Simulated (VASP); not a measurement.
# What PBE and r²SCAN cost for CuSbSe4

The system is a crystal of composition CuSbSe4. A run at the r²SCAN level (6 atoms, 8×8×8 k mesh) finished in 59 min in VASP, with 1 MPI rank on an AMD EPYC (Zen 5).

Cell: 6 atoms, space group I-42m, edges of 7.268 Å, angles of 138°, 138° and 60.9°, 28.36 Å³ per atom. Single points with forces and stress, computed with VASP 6.6.1. Settings: an 8×8×8 k mesh; no spin polarisation.

| Method | Basis | Gap (eV) | Pressure (GPa) | Largest force (eV/Å) | Wall time | Hardware |
| --- | --- | --- | --- | --- | --- | --- |
| PBE | PAW (Cu, Sb, Se), 520 eV | none | 0.1 | 0.033 | 5.7 min | 1 MPI rank, Intel Xeon 6975P-C (Granite Rapids) |
| r²SCAN | PAW (Cu, Sb, Se), 660 eV | none | −1.7 | 0.275 | 59 min | 1 MPI rank, AMD EPYC (Zen 5) |

No ratio is drawn from the two times, since the runs differ in hardware and settings. The time of r²SCAN includes a first step with PBE, which took 14 min.

Each step of the r²SCAN run was launched with `mpirun -np 1 vasp_std > vasp.out`.

Each time is the wall time of a single run on a shared host, where other jobs can slow it. Results belong to these settings; their convergence is not shown here.
